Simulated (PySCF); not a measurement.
The cost of calculations on C7H15P

C7H15P (SMILES CCP1CCCCC1) has 23 atoms, and is taken here as neutral and with spin multiplicity 1. An NMR calculation at the PBE0/pcSseg-1 level (218 basis functions) finished in 42 s in PySCF, on 1 thread of an Arm Neoverse V1.

Neighbour distances: C–P 1.86 Å, C–C 1.52 to 1.53 Å, C–H 1.10 to 1.11 Å. NMR calculations, run with PySCF 2.14.0 (with in-house routines). Settings: pcSseg-1 (218 functions); density fitting. Hardware for each run: 1 thread of an Arm Neoverse V1.

Method  Mean C shielding (ppm)  Mean H shielding (ppm)  HOMO–LUMO gap (eV)  Wall time  Notes
KT3     154.0                   29.95                   5.49                58 s
PBE0    158.7                   29.90                   7.63                42 s       continuum solvent, acetonitrile

No ratio is drawn from the two times, since the runs differ in settings.

Each time is the wall time of a single run on a shared host, where other jobs can slow it. Results belong to these settings; their convergence is not shown here.
